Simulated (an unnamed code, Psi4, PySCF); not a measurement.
# CH3NO: results and run times by method

CH3NO has 6 atoms, and is taken here with a charge of +1 and with spin multiplicity 2. A run at the CCSD(T)/def2-TZVP level (111 basis functions) needed 2.1 min in the unnamed code, on 1 thread of an Arm Neoverse V1.

Neighbour distances: C–O 1.21 Å, C–N 1.35 Å, N–H 1.00 to 1.01 Å, C–H 1.11 Å. Single points, computed with the unnamed code. Settings: def2-TZVP (111 functions); unrestricted. Each one ran with 1 thread of an Arm Neoverse V1.

| Method | Energy (hartree) | Correlation energy (hartree) | Wall time | Notes |
| --- | --- | --- | --- | --- |
| BLYP | −169.55745 | – | 19 s |  |
| PBE | −169.40237 | – | 17 s |  |
| r²SCAN | −169.50543 | – | 20 s |  |
| HF | −168.68543 | – | 8.7 s |  |
| B3LYP | −169.59369 | – | 15 s |  |
| HSE06 | −169.39529 | – | 15 s |  |
| ωB97M-V | −169.52958 | – | 1.7 min |  |
| B2PLYP | −169.46142 | – | 22 s | 3 frozen orbitals |
| MP2 | −169.21006 | −0.52463 | 8.1 s | 3 frozen orbitals |
| RPA@PBE | −169.51362 | −0.87852 | 36 s | 3 frozen orbitals |
| CCSD(T) | −169.26052 | −0.57509 | 2.1 min | 3 frozen orbitals |

No ratio to PBE is drawn for the higher levels, because of different settings or searches for a lower state. MP2 gives 91 % of the correlation energy of CCSD(T).

Neighbour distances at the start: C–O 1.26 Å, C–N 1.29 Å, N–H 1.01 Å, C–H 1.10 Å. Geometry optimisations, computed with the unnamed code. Settings: def2-TZVPP (135 functions); unrestricted.

| Method | Energy (hartree) | Correlation energy (hartree) | Wall time | Hardware | Notes |
| --- | --- | --- | --- | --- | --- |
| PBE-D4 | −169.41337 | – | 14 s | 2 threads, Arm Neoverse V2 |  |
| r²SCAN-D4 | −169.51568 | – | 23 s | 2 threads, Arm Neoverse V2 |  |
| B3LYP-D4 | −169.60657 | – | 16 s | 2 threads, Arm Neoverse V2 |  |
| B2PLYP | −169.47422 | – | 60 s | 2 threads, Arm Neoverse V2 | 3 frozen orbitals |
| MP2 | −169.22964 | −0.53029 | 57 s | 2 threads, Intel Xeon Platinum 8175M (Skylake) | 3 frozen orbitals |

No ratio to PBE-D4 is drawn for the higher levels, because of different hardware or settings or possibly different numbers of steps.

Neighbour distances: C–O 1.21 Å, C–N 1.35 Å, N–H 1.00 to 1.01 Å, C–H 1.11 Å. Single points, computed with Psi4 1.11. Settings: def2-TZVP (111 functions); unrestricted.

| Method | Energy (hartree) | Correlation energy (hartree) | Notes |
| --- | --- | --- | --- |
| PBE | −169.40237 | – |  |
| r²SCAN | −169.50542 | – | also forces |
| HF | −168.68543 | – |  |
| PBE0 | −169.40335 | – |  |
| B2PLYP | −169.46139 | – | 3 frozen orbitals; density fitting for correlation |
| MP2 | −169.21006 | −0.52463 | 3 frozen orbitals |
| MP3 | −169.23141 | −0.54599 | 3 frozen orbitals |
| CCSD | −169.23859 | −0.55317 | 3 frozen orbitals |

No ratio to PBE is drawn for the higher levels, since the runs differ in hardware or settings. MP2 gives 95 % of the correlation energy of CCSD.

The geometry is the same as just above. Single points, computed with PySCF 2.14.0. Settings: def2-TZVP (111 functions); unrestricted.

| Method | Energy (hartree) | Notes |
| --- | --- | --- |
| PBE | −169.40237 |  |
| r²SCAN | −169.50542 |  |
| PBE0 | −169.38554 |  |
| B2PLYP | −169.44422 | 3 frozen orbitals |

The CCSD(T)/def2-TZVP run was launched with `dft run job.yaml --threads 1 --pin off --max-ram 3480MiB --events-out events.jsonl --progress --plain --runs-dir runs`.

Each time is the wall time of a single run on a shared host, where other jobs can slow it. The unnamed code was a development build of December 2026, and later builds may differ in speed. Unless noted, its times include a search for a lower state from other starts. Results belong to these settings; their convergence is not shown here.
